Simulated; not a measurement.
# Timings for Cs2Cl2: PBE, CCSD(T) and more

Cs2Cl2 has 4 atoms, and is taken here with a charge of +1 and with spin multiplicity 2. A run at the CCSD(T)/def2-TZVPP level (156 basis functions) finished in 28 s, on 4 threads of an Arm Neoverse V1, building on an earlier run.

Neighbour distances: Cs–Cl 3.34 Å. Single points, run with an electronic-structure code. Settings: unrestricted; no search from other starts; core potential; started from an earlier run. Hardware for each run: 4 threads of an Arm Neoverse V1.

| Method | Basis | Energy (hartree) | Correlation energy (hartree) | Wall time | Notes |
| --- | --- | --- | --- | --- | --- |
| LDA | def2-TZVP (132 functions) | −957.58277 | – | 1.1 s |  |
| PBE-D4 | def2-TZVP (132 functions) | −960.34006 | – | 2.5 s |  |
| r²SCAN-D4 | def2-TZVP (132 functions) | −960.66682 | – | 7.0 s | also forces |
| HF | def2-TZVP (132 functions) | −958.72260 | – | 2.4 s |  |
| B3LYP-D4 | def2-TZVP (132 functions) | −960.74948 | – | 3.9 s |  |
| PBE0-D4 | def2-TZVP (132 functions) | −960.39779 | – | 3.0 s |  |
| r²SCANh-D4 | def2-TZVP (132 functions) | −960.64864 | – | 7.0 s |  |
| MP2 | def2-TZVP (132 functions) | −959.29839 | −0.57579 | 1.4 s | 10 frozen orbitals |
| RPA@PBE | def2-TZVP (132 functions) | −959.62724 | −0.93599 | 3.5 s | 10 frozen orbitals |
| CCSD(T) | def2-TZVPP (156 functions) | −959.46248 | −0.73941 | 28 s | 10 frozen orbitals |

No ratio to PBE-D4/def2-TZVP is drawn for the higher levels, because of different settings or a start from an earlier run.

The CCSD(T)/def2-TZVPP run was launched with `dft run in.yaml --threads 4 --pin off --events-out ev --progress --plain --max-ram 3916MiB`.

Each time is the wall time of a single run on a shared host, where other jobs can slow it. The program was a development build of December 2026, and later builds may differ in speed. Results belong to these settings; their convergence is not shown here.
